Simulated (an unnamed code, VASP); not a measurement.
# What HSE06 cost for K4Ta2Nb2O12

The system is an interface cell of composition K4Ta2Nb2O12. A run at the HSE06 level (20 atoms, 4×4×1 k mesh) needed 39 s in the unnamed code, on 7 threads of an Arm Neoverse V2.

Cell: 20 atoms, edges of 3.985, 3.985 and 15.947 Å, angles of 90°. Single point with forces, populations and analysis of states, computed with the unnamed code. Settings: plane waves to 420 eV with PAW; a 4×4×1 k mesh; no spin polarisation. HSE06 took 39 s on 7 threads of an Arm Neoverse V2. Result: gap 2.87 eV, largest force 0.123 eV/Å.

The cell is the same as above. Single point with forces and stress, run with VASP 6.6.1. Settings: plane waves to 520 eV with PAW (K_sv, Nb_sv, O, Ta_pv); a 5×5×1 k mesh; no spin polarisation; PBEsol. Result: gap 1.60 eV, largest force 0.090 eV/Å.

A busy host probably lengthened the run of PBEsol.

The HSE06 run was launched with `dft run in.yaml --threads 7 --pin off --max-ram 13300MiB --runs-dir r --events-out ev --progress --plain`.

Each time is the wall time of a single run on a shared host, where other jobs can slow it. The unnamed code was a development build of December 2026, and later builds may differ in speed. Gaps lie between the cell's highest filled and lowest empty level on the k mesh. Results belong to these settings; their convergence is not shown here.
